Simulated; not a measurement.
# MgBH at 10 levels of theory: results, times and hardware

MgBH has 3 atoms, and is taken here with a charge of +1 and with spin multiplicity 2. A run at the CCSD(T)/def2-QZVPP level (150 basis functions) needed 26 s, on 4 threads of an Arm Neoverse V1. Every run below took under a minute.

Neighbour distances: Mg–B 2.25 Å, Mg–H 1.70 Å. Single points, run with an electronic-structure code. Settings: def2-QZVPP (150 functions); unrestricted.

| Method | Energy (hartree) | Correlation energy (hartree) | Wall time | Hardware | Notes |
| --- | --- | --- | --- | --- | --- |
| BLYP | −225.07705 | – | 18 s | 1 thread, Arm Neoverse V1 |  |
| PBE | −224.90162 | – | 18 s | 1 thread, Arm Neoverse V1 |  |
| B97M-V | −225.04362 | – | 39 s | 1 thread, Arm Neoverse V1 |  |
| r²SCAN | −225.02553 | – | 34 s | 1 thread, Arm Neoverse V1 |  |
| HF | −224.48364 | – | 5.5 s | 1 thread, Arm Neoverse V1 |  |
| B3LYP | −225.10295 | – | 8.0 s | 1 thread, Arm Neoverse V1 |  |
| PBE0 | −224.92747 | – | 4.0 s | 1 thread, Arm Neoverse V1 |  |
| ωB97M-V | −225.04854 | – | 24 s | 1 thread, Arm Neoverse V1 |  |
| B2PLYP | −224.93780 | – | 6.5 s | 1 thread, Arm Neoverse V1 | 6 frozen orbitals |
| CCSD(T) | −224.58705 | −0.10341 | 26 s | 4 threads, Arm Neoverse V1 | 6 frozen orbitals |

No ratio to PBE is drawn for the higher levels, because of different hardware or searches for a lower state.

The CCSD(T) run was launched with `dft run in.yaml --threads 4 --pin off --events-out ev --progress --plain --max-ram 9574MiB`.

Times are wall-clock times, each measured once on a host shared with other jobs, which makes it rough. The program was a development build of December 2026, and later builds may differ in speed. Unless noted, its times include a search for a lower state from other starts. The results hold for the settings shown, and need not be converged.
